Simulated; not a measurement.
How long does r²SCAN take for Si3H4F2?

Si3H4F2 (SMILES F[SiH2][SiH](F)[SiH]) has 9 atoms, and is taken here as neutral and with spin multiplicity 1. A run at the r²SCAN-D4/def2-SVP level (102 basis functions) took 2.4 s, on 2 threads of an AMD EPYC 7R43 (Zen 3).

Neighbour distances: Si–Si 2.29 to 2.31 Å, Si–F 1.63 to 1.65 Å, Si–H 1.46 to 1.50 Å. Single points, computed with an electronic-structure code. Each run used 2 threads of an AMD EPYC 7R43 (Zen 3).

Method     Basis                     Energy (hartree)  HOMO–LUMO gap (eV)  Wall time  Notes
r²SCAN-D4  def2-SVP (102 functions)  −1069.98317       1.64                2.4 s      no search from other starts
HF         STO-3G (41 functions)     −1055.17086       –                   0.39 s

No cost ratio is given, since the runs differ in settings.

The r²SCAN-D4/def2-SVP run was launched with:
    dft run input.yaml --threads 2 --pin off --max-ram 4350MiB --events-out events.jsonl --progress --plain --runs-dir runs

Each time is the wall time of a single run on a shared host, where other jobs can slow it. The program was a development build of December 2026, and later builds may differ in speed. Unless noted, its times include a search for a lower state from other starts. Results belong to these settings; their convergence is not shown here.
